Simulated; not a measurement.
# SiH4O2: results and run times by method

SiH4O2 has 7 atoms, and is taken here as neutral and with spin multiplicity 1. A geometry optimisation at the B3LYP/def2-SVP level (66 basis functions) needed 19 s, on 1 thread of an Arm Neoverse V1.

Neighbour distances at the start: Si–O 1.67 Å, Si–H 1.56 Å, O–H 0.97 to 0.99 Å. No bond of normal length joins SiH2O and H2O, which come within 2.67 Å. Geometry optimisation, computed with an electronic-structure code. Settings: def2-SVP (66 functions). B3LYP took 19 s on 1 thread of an Arm Neoverse V1. Result: energy −442.14608 hartree, dipole 4.23 D.

Neighbour distances at the start: Si–O 1.67 Å, Si–H 1.56 Å, O–H 0.97 to 0.99 Å. No bond of normal length joins SiH2O and H2O, which come within 2.67 Å. Geometry optimisation, computed with an electronic-structure code. Settings: def2-SVP (66 functions). r²SCAN-D4 took 28 s on 1 thread of an Arm Neoverse V1. Result: energy −442.01818 hartree, dipole 4.41 D.

The B3LYP run was launched with `dft run input.yaml --threads 1 --pin off --max-ram 2048MiB --backend cpu --events-out ev --progress --plain --runs-dir out`.

Each time is the wall time of a single run on a host shared with other jobs, which makes it rough. The times of the program are those of a development build of December 2026. Unless noted, its times include a search for a lower state from other starts. Results belong to these settings; their convergence is not shown here.
